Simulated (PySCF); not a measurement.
# The cost of calculations on C6H10BPS

C6H10BPS (SMILES CB(C)Pc1ccsc1) has 19 atoms, and is taken here as neutral and with spin multiplicity 1. An NMR calculation at the PBE0/pcSseg-1 level (217 basis functions) took 30 s in PySCF, on 1 thread of an AMD EPYC 9R14 (Zen 4). Every run below took under a minute.

Neighbour distances include: C–S 1.72 Å, C–P 1.82 Å, B–P 1.91 Å, C–C 1.37 to 1.43 Å. NMR calculations, run with PySCF 2.14.0 (with in-house routines). Settings: pcSseg-1 (217 functions); density fitting. Each one ran with 1 thread of an AMD EPYC 9R14 (Zen 4).
- PBE: 43 s; mean C shielding 87.6 ppm, mean H shielding 27.96 ppm, HOMO–LUMO gap 3.47 eV
- PBE0 (continuum solvent, chloroform; also field gradients): 30 s; mean C shielding 89.5 ppm, mean H shielding 27.91 ppm, HOMO–LUMO gap 5.44 eV

No cost ratio is given, since the runs differ in settings.

Each time is the wall time of a single run on a shared host, where other jobs can slow it. Results belong to these settings; their convergence is not shown here.
